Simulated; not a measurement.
# How long does CCSD take for GaAl2H?

GaAl2H has 4 atoms, and is taken here as neutral and with spin multiplicity 1. A run at the CCSD/STO-3G level (37 basis functions) needed 0.99 s, on 1 thread of an Arm Neoverse V2. Every run below took under five minutes.

Neighbour distances: Ga–Al 2.57 Å. No bond of normal length joins GaAl2 and H, which come within 1.93 Å. Single points, computed with an electronic-structure code. Each run used 1 thread of an Arm Neoverse V2.

| Method | Basis | Energy (hartree) | Correlation energy (hartree) | Wall time | Notes |
| --- | --- | --- | --- | --- | --- |
| LDA | cc-pVDZ (68 functions) | −2405.08166 | – | 13 s | unrestricted |
| PBE | cc-pVDZ (68 functions) | −2409.65533 | – | 32 s | unrestricted |
| r²SCAN | cc-pVDZ (68 functions) | −2410.14196 | – | 1.7 min | unrestricted |
| HF | cc-pVDZ (68 functions) | −2407.56510 | – | 11 s | unrestricted |
| B3LYP | cc-pVDZ (68 functions) | −2410.30361 | – | 52 s | unrestricted |
| PBE0 | cc-pVDZ (68 functions) | −2409.73250 | – | 30 s | unrestricted |
| r²SCAN0 | cc-pVDZ (68 functions) | −2410.10663 | – | 1.9 min | unrestricted |
| B2PLYP | cc-pVDZ (68 functions) | −2409.54905 | – | 51 s | 24 frozen orbitals; unrestricted |
| MP2 | cc-pVDZ (68 functions) | −2407.69252 | −0.15911 | 4.0 s | 24 frozen orbitals; also forces |
| RPA@PBE | cc-pVDZ (68 functions) | −2407.86016 | −0.34052 | 49 s | 24 frozen orbitals; unrestricted |
| CCSD | STO-3G (37 functions) | −2379.58058 | −0.07600 | 0.99 s | 24 frozen orbitals; unrestricted; no search from other starts |

No ratio to PBE/cc-pVDZ is drawn for the higher levels, because of different settings or searches for a lower state. ⟨S²⟩ of the unrestricted determinant reaches 1.34, against 0.00 for a pure spin state.

The CCSD/STO-3G run was launched with `dft run in.yaml --threads 1 --pin off --events-out ev --progress --plain --max-ram 2393MiB`.

Each time is the wall time of a single run on a shared host, where other jobs can slow it. The times of the program are those of a development build of December 2026. Unless noted, its times include a search for a lower state from other starts. Results belong to these settings; their convergence is not shown here.
